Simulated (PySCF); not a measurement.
# What B97-D and PBE0 cost for C3H9BF3P

C3H9BF3P (SMILES C[P+](C)(C)[B-](F)(F)F) has 17 atoms, and is taken here as neutral and with spin multiplicity 1. An NMR calculation at the PBE0/pcSseg-1 level (188 basis functions) took 25 s in PySCF, on 1 thread of an Arm Neoverse V1.

Neighbour distances: C–P 1.81 to 1.82 Å, B–P 2.06 Å, B–F 1.37 Å, C–H 1.10 Å. NMR calculations, run with PySCF 2.14.0 (with in-house routines). Settings: pcSseg-1 (188 functions); density fitting. Each run used 1 thread of an Arm Neoverse V1.
- B97-D: 35 s; mean C shielding 170.1 ppm, mean H shielding 30.27 ppm, HOMO–LUMO gap 6.65 eV
- OPBE: 37 s; mean C shielding 176.7 ppm, mean H shielding 30.09 ppm, HOMO–LUMO gap 6.74 eV
- LC-ωPBE: 45 s; mean C shielding 181.6 ppm, mean H shielding 30.22 ppm, HOMO–LUMO gap 13.42 eV
- PBE0: 25 s; mean C shielding 176.5 ppm, mean H shielding 30.14 ppm, HOMO–LUMO gap 8.67 eV
- mPW1PW91: 25 s; mean C shielding 175.6 ppm, mean H shielding 30.18 ppm, HOMO–LUMO gap 8.74 eV

On like hardware and at like settings, PBE0 took about 0.69 times as long as B97-D. A ratio under one can come from fewer iterations or a quieter host.

Times are wall-clock times, each measured once on a shared host, where other jobs can slow it. The results hold for the settings shown, and need not be converged.
